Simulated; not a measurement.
# Timings for W8S15I: PBE and r²SCAN

The system is a supercell of composition W8S15I. A run at the r²SCAN level (24 atoms, 4×4×2 k mesh) took 6.9 min, on 4 threads of an Arm Neoverse V1.

Starting cell: 24 atoms, edges of 6.360, 6.360 and 12.500 Å, angles of 90°, 90° and 120°, 18.24 Å³ per atom. Relaxation of the atoms, computed with an electronic-structure code. Further output: populations and field gradients. Settings: plane waves to 420 eV with PAW; a 4×4×2 k mesh; spin-polarised. PBE took 8.1 min on 4 threads of an Arm Neoverse V2. Result: no gap.

Cell: 24 atoms, edges of 6.360, 6.360 and 12.500 Å, angles of 90°, 90° and 120°, 18.24 Å³ per atom. Its atoms' positions may differ from those above. Single point with forces, stress, populations and field gradients, run with an electronic-structure code. Settings: plane waves to 500 eV with PAW; a 4×4×2 k mesh; spin-polarised. r²SCAN took 6.9 min on 4 threads of an Arm Neoverse V1. Result: no gap, pressure 1.1 GPa, largest force 0.283 eV/Å, net moment 0.07 μB.

The r²SCAN run was launched with `dft run input.yaml --threads 4 --pin off --max-ram 10240MiB --backend cpu --events-out ev --progress --plain --runs-dir out`.

Times are wall-clock times, each measured once on a shared host, where other jobs can slow it. The program was a development build of December 2026, and later builds may differ in speed. With spin, its times can include a search for a lower state. Some runs may not have reached the lowest state. Results belong to these settings; their convergence is not shown here.
